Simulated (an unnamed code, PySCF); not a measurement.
# C4H9NOS at 3 levels of theory: results, times and hardware

C4H9NOS (SMILES CN(C)C(=S)CO) has 16 atoms, and is taken here as neutral and with spin multiplicity 1.

Neighbour distances include: C–S 1.65 Å, C–O 1.39 Å, C–N 1.34 to 1.44 Å, C–C 1.51 Å. Single points, run with the unnamed code. Each one ran with 4 threads of an Arm Neoverse V1.
- r²SCAN-D4 (def2-SVP, 147 functions; no search from other starts): 2.0 s; energy −685.47272 hartree
- HF (STO-3G, 48 functions): 0.22 s; energy −675.56776 hartree

No ratio is drawn from the two times, since the runs differ in settings.

Neighbour distances include: C–S 1.65 Å, C–O 1.39 Å, C–N 1.34 to 1.44 Å, C–C 1.51 Å. NMR calculation with field gradients, computed with PySCF 2.14.0 (with in-house routines). Settings: pcSseg-1 (171 functions); density fitting; PBE0. Result: mean C shielding 96.7 ppm, mean H shielding 28.00 ppm, HOMO–LUMO gap 5.65 eV.

The r²SCAN-D4/def2-SVP run was launched with `dft run input.yaml --threads 4 --pin off --max-ram 7830MiB --events-out events.jsonl --progress --plain --runs-dir runs`.

Times are wall-clock times, each measured once on a host shared with other jobs, which makes it rough. The times of the unnamed code are those of a development build of December 2026. Unless noted, its times include a search for a lower state from other starts. The results hold for the settings shown, and need not be converged.
